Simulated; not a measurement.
SiAs2 at 2 levels of theory: results, times and hardware

The system is a crystal of composition SiAs2. A run at the r²SCAN level (12 atoms, 6×6×6 k mesh) finished in 60 s, on 1 thread of an Arm Neoverse V2. Every run below took under five minutes.

Starting cell: 12 atoms, space group Pa-3, edges of 6.023 Å, angles of 90°, 18.21 Å³ per atom. Relaxation of cell and atoms, run with an electronic-structure code. Settings: plane waves to 420 eV with PAW; a 6×6×6 k mesh; no spin polarisation. PBE took 2.4 min on 1 thread of an Arm Neoverse V1. Result: relaxed volume 18.95 Å³/atom, no gap.

Cell: 12 atoms, space group Pa-3, edges of 6.023 Å, angles of 90°, 18.21 Å³ per atom. Single point with forces, stress, populations and field gradients, computed with an electronic-structure code. Settings: plane waves to 500 eV with PAW; a 6×6×6 k mesh; no spin polarisation. r²SCAN took 60 s on 1 thread of an Arm Neoverse V2. Result: no gap, pressure 1.2 GPa, largest force 0.228 eV/Å.

The r²SCAN run was launched with:
    dft run input.yaml --threads 1 --pin off --max-ram 2560MiB --backend cpu --events-out ev --progress --plain --runs-dir out

Each time is the wall time of a single run on a host shared with other jobs, which makes it rough. The times of the program are those of a development build of December 2026. The results hold for the settings shown, and need not be converged.
